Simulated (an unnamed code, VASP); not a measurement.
# Timings for Sr2ZrO4: r²SCAN

The system is a periodic cell of composition Sr2ZrO4. A relaxation of cell and atoms at the r²SCAN+rVV10 level (7 atoms, 4×8×4 k mesh) finished in 99 min in VASP, with 1 MPI rank on an AMD EPYC (Zen 5).

Starting cell: 7 atoms, edges of 6.116, 3.300 and 5.953 Å, angles of 90°, 90.1° and 90°, 17.17 Å³ per atom. Relaxation of cell and atoms, run with VASP 6.6.1. Settings: plane waves to 660 eV with PAW (O, Sr_sv, Zr_sv); a 4×8×4 k mesh; no spin polarisation. r²SCAN+rVV10 took 99 min with 1 MPI rank on an AMD EPYC (Zen 5). Result: relaxed volume 17.42 Å³/atom, gap 3.16 eV.

The time of r²SCAN+rVV10 includes a first relaxation with PBE, which took 23 min.

Starting cell: 7 atoms, space group Pm, edges of 5.603, 3.327 and 6.007 Å, angles of 90°, 90.3° and 90°, 16.00 Å³ per atom. Relaxation of cell and atoms, computed with the unnamed code. Settings: plane waves to 420 eV with PAW; a 4×6×4 k mesh; no spin polarisation; PBEsol. Result: relaxed volume 17.17 Å³/atom, gap 2.70 eV.

Each step of the r²SCAN+rVV10 run was launched with `mpirun -np 1 vasp_std > vasp.out`.

Each time is the wall time of a single run on a host shared with other jobs, which makes it rough. Gaps are read on the k mesh, which can miss the band edges. The results hold for the settings shown, and need not be converged.
